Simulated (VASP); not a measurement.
# How long does HSE06 take for Cd?

The system is a crystal of composition Cd. A run at the HSE06 level (1 atom, 3×3×3 shifted k mesh) finished in 2.9 min in VASP, with 1 MPI rank on an AMD EPYC 7R43 (Zen 3).

Cell: 1 atom, space group R-3m, edges of 3.074 Å, angles of 63.1°, 21.94 Å³ per atom. Single points, run with VASP 6.6.1. Settings: no spin polarisation.
- PBE (plane waves to 520 eV with PAW (Cd); 9×9×9 mesh): 5.2 s with 1 MPI rank on an Intel Xeon 6975P-C (Granite Rapids); no gap, pressure 2.6 GPa
- r²SCAN (plane waves to 520 eV with PAW (Cd); 9×9×9 mesh): 22 s with 1 MPI rank on an Intel Xeon 6975P-C (Granite Rapids); no gap, pressure 0.3 GPa
- HSE06 (plane waves to 400 eV with PAW (Cd); 3×3×3 shifted mesh; symmetry off): 2.9 min with 1 MPI rank on an AMD EPYC 7R43 (Zen 3); gap 0.83 eV, pressure 0.7 GPa

At the same numerical settings on the same kind of machine, r²SCAN took about 4.3 times as long as PBE. No ratio to PBE is drawn for HSE06, since the runs differ in hardware and settings. The times of r²SCAN and HSE06 include a first step with PBE, which took 4.9 s and 9.0 s. A busy host probably lengthened the run of HSE06.

Starting cell: 12 atoms, space group R-3m, edges of 8.211 Å, angles of 53.7°, 27.80 Å³ per atom. Relaxation of cell and atoms, run with VASP 6.6.1. Settings: plane waves to 600 eV with PAW (Cd); a 6×6×6 k mesh; no spin polarisation. r²SCAN took 43 min on one NVIDIA H100 GPU and 1 MPI rank on an AMD EPYC 7R13 (Zen 3). Result: relaxed volume 27.83 Å³/atom, no gap.

The time of r²SCAN includes a first step with PBE, which took 4.8 min.

Each step of the HSE06 run was launched with `mpirun -np 1 vasp_std > vasp.out`.

Each time is the wall time of a single run on a shared host, where other jobs can slow it. Other jobs may have used the GPU too. Gaps are read on the k mesh, which can miss the band edges. The 3×3×3 mesh is coarse, and a denser one would cost more. Results belong to these settings; their convergence is not shown here.
